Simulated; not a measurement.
# What PBE and CCSD(T) cost for Mg3Al3

Mg3Al3 has 6 atoms, and is taken here with a charge of +1 and with spin multiplicity 1. A run at the CCSD(T)/def2-TZVPP level (222 basis functions) needed 3.7 min, on 4 threads of an Intel Xeon at 2.5 GHz, building on an earlier run. Every run below took under five minutes.

Neighbour distances: Al–Al 2.65 to 2.66 Å, Mg–Al 2.74 to 3.07 Å, Mg–Mg 3.25 to 3.31 Å. Single points, run with an electronic-structure code. Settings: no search from other starts. Each run used 4 threads of an Intel Xeon at 2.5 GHz.

| Method | Basis | Energy (hartree) | Correlation energy (hartree) | HOMO–LUMO gap (eV) | Wall time | Notes |
| --- | --- | --- | --- | --- | --- | --- |
| PBE-D4 | def2-TZVP (207 functions) | −1326.57057 | – | 0.63 | 6.5 s | started from an earlier run; also forces |
| r²SCAN-D4 | def2-TZVP (207 functions) | −1327.14823 | – | 0.79 | 11 s | started from an earlier run |
| HF | STO-3G (54 functions) | −1307.93089 | – | 6.72 | 0.86 s |  |
| B3LYP-D4 | def2-TZVP (207 functions) | −1327.43108 | – | 1.55 | 12 s | started from an earlier run |
| HSE06-D4 | def2-TZVP (207 functions) | −1326.64109 | – | 1.15 | 10 s | started from an earlier run |
| PBE0-D4 | def2-TZVP (207 functions) | −1326.67245 | – | 1.84 | 11 s | started from an earlier run |
| MP2 | def2-TZVP (207 functions) | −1325.14676 | −0.81750 | – | 12 s | 18 frozen orbitals; started from an earlier run |
| CCSD(T) | def2-TZVPP (222 functions) | −1325.21940 | −0.89005 | – | 3.7 min | 18 frozen orbitals; started from an earlier run |

No ratio to PBE-D4/def2-TZVP is drawn for the higher levels, since the runs differ in settings.

The CCSD(T)/def2-TZVPP run was launched with `dft run in.yaml --threads 4 --pin off --events-out ev --progress --plain --max-ram 4787MiB`.

Each time is the wall time of a single run on a shared host, where other jobs can slow it. The program was a development build of December 2026, and later builds may differ in speed. The results hold for the settings shown, and need not be converged.
